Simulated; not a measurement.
# Timings for Si2NH5Cl4: PBE, CCSD(T) and more

Si2NH5Cl4 has 12 atoms, and is taken here as neutral and with spin multiplicity 1. A run at the CCSD(T)/def2-TZVPP level needed 5.2 min, on 8 threads of an Intel Xeon Platinum 8488C (Sapphire Rapids). Every run below took under ten minutes.

Neighbour distances: Si–Cl 2.02 to 2.62 Å, Si–N 1.79 to 1.93 Å, Si–H 1.48 to 1.51 Å, N–H 1.03 to 1.08 Å. The geometry comes from a search for a transition state. Single points, run with an electronic-structure code. Settings: def2-TZVPP. Hardware for each run: 8 threads of an Intel Xeon Platinum 8488C (Sapphire Rapids).

| Method | Energy (hartree) | Dipole (D) | Wall time | Notes |
| --- | --- | --- | --- | --- |
| LDA | −2469.11745 | 4.59 | 1.7 s | also forces |
| PBE-D4 | −2476.73768 | 4.64 | 2.2 s | also forces |
| B97M-V | −2477.21247 | 4.80 | 6.3 s | also forces |
| r²SCAN-D4 | −2477.64900 | 4.78 | 4.0 s | also forces |
| B3LYP-D4 | −2477.96781 | 4.85 | 5.5 s | also forces |
| PBE0-D4 | −2476.94572 | 4.86 | 5.7 s | also forces |
| ωB97M-V | −2477.69362 | 4.95 | 11 s | also forces |
| B2PLYP | −2477.03601 | – | 5.7 s |  |
| MP2 | −2474.74928 | – | 4.4 s |  |
| CCSD(T) | −2474.89167 | – | 5.2 min |  |

At the same numerical settings on the same kind of machine, r²SCAN-D4 took about 1.8 times as long as PBE-D4, and ωB97M-V about 4.7 times. No ratio to PBE-D4 is drawn for B2PLYP, MP2 or CCSD(T), since the runs differ in settings.

The CCSD(T) run was launched with `dft run input.yaml --threads 8 --pin off --max-ram 18432MiB --backend cpu --events-out ev --progress --plain --runs-dir out`.

Times are wall-clock times, each measured once on a host shared with other jobs, which makes it rough. The program was a development build of December 2026, and later builds may differ in speed. Unless noted, its times include a search for a lower state from other starts. The results hold for the settings shown, and need not be converged.
